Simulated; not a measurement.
# The cost of calculations on C2H6Al2

C2H6Al2 has 10 atoms, and is taken here as neutral and with spin multiplicity 1. A run at the r²SCAN-D4/def2-SVP level (94 basis functions) needed 5.7 s, on 1 thread of an AMD EPYC (Zen 3). Every run below took under ten seconds.

Neighbour distances include: Al–Al 2.70 Å, Al–C 2.04 to 2.34 Å, C–C 1.35 Å, Al–H 1.57 to 1.60 Å. Single points, computed with an electronic-structure code. Each one ran with 1 thread of an AMD EPYC (Zen 3).

| Method | Basis | Energy (hartree) | Wall time | Notes |
| --- | --- | --- | --- | --- |
| r²SCAN-D4 | def2-SVP (94 functions) | −564.26299 | 5.7 s | no search from other starts |
| HF | STO-3G (34 functions) | −556.19348 | 0.60 s |  |

No cost ratio is given, since the runs differ in settings.

The r²SCAN-D4/def2-SVP run was launched with `dft run input.yaml --threads 1 --pin off --max-ram 2610MiB --events-out events.jsonl --progress --plain --runs-dir runs`.

Each time is the wall time of a single run on a shared host, where other jobs can slow it. The program was a development build of December 2026, and later builds may differ in speed. Unless noted, its times include a search for a lower state from other starts. Results belong to these settings; their convergence is not shown here.
